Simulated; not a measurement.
# CH6N2O at 3 levels of theory: results, times and hardware

CH6N2O (SMILES NNCO) has 10 atoms, and is taken here as neutral and with spin multiplicity 1. A run at the CCSD(T)/def2-TZVP level (160 basis functions) took 11 s, on 2 threads of an Intel Xeon 6975P-C (Granite Rapids).

Neighbour distances include: C–O 1.42 Å, N–N 1.42 Å, C–N 1.44 Å, O–H 0.97 Å. Single points, run with an electronic-structure code. Hardware for each run: 2 threads of an Intel Xeon 6975P-C (Granite Rapids).

| Method | Basis | Energy (hartree) | Correlation energy (hartree) | HOMO–LUMO gap (eV) | Dipole (D) | Wall time | Notes |
| --- | --- | --- | --- | --- | --- | --- | --- |
| PBE0 | def2-TZVPD (205 functions) | −226.24322 | – | 7.32 | 1.74 | 2.3 s | also forces |
| CCSD(T) | def2-TZVP (160 functions) | −226.05076 | −0.88588 | – | – | 11 s | 4 frozen orbitals |

No ratio is drawn from the two times, since the runs differ in settings.

Another geometry was used too. Neighbour distances include: C–O 1.39 Å, N–N 1.41 Å, C–N 1.45 Å, O–H 0.96 Å. Single point, run with an electronic-structure code. Settings: def2-SVP (86 functions); no search from other starts. r²SCAN-D4 took 0.64 s on 2 threads of an Intel Xeon 6975P-C (Granite Rapids). Result: energy −226.09362 hartree, HOMO–LUMO gap 6.96 eV.

The CCSD(T)/def2-TZVP run was launched with `dft run input.yaml --threads 2 --pin off --max-ram 4350MiB --events-out events.jsonl --progress --plain --runs-dir runs`.

Times are wall-clock times, each measured once on a shared host, where other jobs can slow it. The times of the program are those of a development build of December 2026. Unless noted, its times include a search for a lower state from other starts. Results belong to these settings; their convergence is not shown here.
